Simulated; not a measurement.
The cost of calculations on C4H6OSeSi

C4H6OSeSi (SMILES Oc1cc[se]c1[SiH3]) has 13 atoms, and is taken here as neutral and with spin multiplicity 3, which need not be its ground state. A run at the PBE0/def2-SVPD level (216 basis functions) took 40 s, on 2 threads of an Arm Neoverse V1.

Neighbour distances include: C–Se 1.86 to 1.88 Å, Si–C 1.85 Å, C–O 1.35 Å, C–C 1.37 to 1.43 Å. Single point, computed with an electronic-structure code. Settings: def2-SVPD (216 functions); unrestricted. PBE0 took 40 s on 2 threads of an Arm Neoverse V1. Result: energy −2920.95987 hartree.

Another geometry was used too. Neighbour distances include: C–Se 1.85 to 1.88 Å, Si–C 1.88 Å, C–O 1.36 Å, C–C 1.35 to 1.42 Å. Single point, computed with an electronic-structure code. Settings: def2-SVP (150 functions); unrestricted; no search from other starts. r²SCAN-D4 took 12 s on 2 threads of an Arm Neoverse V1. Result: energy −2921.45009 hartree.

The PBE0/def2-SVPD run was launched with:
    dft run input.yaml --threads 2 --pin off --max-ram 5220MiB --events-out events.jsonl --progress --plain --runs-dir runs

Each time is the wall time of a single run on a shared host, where other jobs can slow it. The times of the program are those of a development build of December 2026. Unless noted, its times include a search for a lower state from other starts. The results hold for the settings shown, and need not be converged.
